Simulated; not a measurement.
The cost of calculations on RhPt5

RhPt5 has 6 atoms, and is taken here with a charge of +1 and with spin multiplicity 1. A run at the RPA@PBE/def2-TZVP level (240 basis functions) finished in 79 s, on 4 threads of an Arm Neoverse V2, building on an earlier run. Every run below took under five minutes.

Neighbour distances: Pt–Pt 2.45 to 2.90 Å, Rh–Pt 2.46 to 3.04 Å. Single points, computed with an electronic-structure code. Settings: def2-TZVP (240 functions); no search from other starts; core potential; started from an earlier run. Each one ran with 4 threads of an Arm Neoverse V2.

Method      Energy (hartree)  Correlation energy (hartree)  HOMO–LUMO gap (eV)  Wall time  Notes
PBE-D4      −707.43714        –                             0.10                9.0 s      also forces
B97M-V      −707.02159        –                             0.39                29 s
r²SCAN-D4   −707.43986        –                             0.31                15 s
PBE0-D4     −707.03827        –                             1.81                16 s
r²SCAN0-D4  −706.98637        –                             1.90                20 s
r²SCANh-D4  −707.25524        –                             0.98                20 s
MP2         −704.41332        −2.96273                      –                   70 s       no frozen orbitals
RPA@PBE     −704.93927        −3.73614                      –                   79 s       no frozen orbitals

No ratio to PBE-D4 is drawn for the higher levels, since the runs differ in settings.

The RPA@PBE run was launched with:
    dft run in.yaml --threads 4 --pin off --events-out ev --progress --plain --max-ram 4787MiB

Times are wall-clock times, each measured once on a host shared with other jobs, which makes it rough. The program was a development build of December 2026, and later builds may differ in speed. The results hold for the settings shown, and need not be converged.
